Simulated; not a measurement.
# SiPH2O: results and run times by method

SiPH2O (SMILES [SiH]O[PH]) has 5 atoms, and is taken here as neutral and with spin multiplicity 2. A run at the r²SCAN-D4/def2-SVP level (60 basis functions) needed 2.0 s, on 2 threads of an Intel Xeon at 2.7 GHz. Every run below took under ten seconds.

Neighbour distances: P–O 1.62 Å, Si–O 1.62 Å, P–H 1.41 Å, Si–H 1.48 Å. Single points, computed with an electronic-structure code. Settings: unrestricted. Hardware for each run: 2 threads of an Intel Xeon at 2.7 GHz.

| Method | Basis | Energy (hartree) | Wall time | Notes |
| --- | --- | --- | --- | --- |
| r²SCAN-D4 | def2-SVP (60 functions) | −706.86341 | 2.0 s | no search from other starts |
| HF | STO-3G (25 functions) | −697.45476 | 0.24 s |  |

No cost ratio is given, since the runs differ in settings.

The r²SCAN-D4/def2-SVP run was launched with `dft run input.yaml --threads 2 --pin off --max-ram 4350MiB --events-out events.jsonl --progress --plain --runs-dir runs`.

Each time is the wall time of a single run on a host shared with other jobs, which makes it rough. The program was a development build of December 2026, and later builds may differ in speed. Unless noted, its times include a search for a lower state from other starts. Results belong to these settings; their convergence is not shown here.
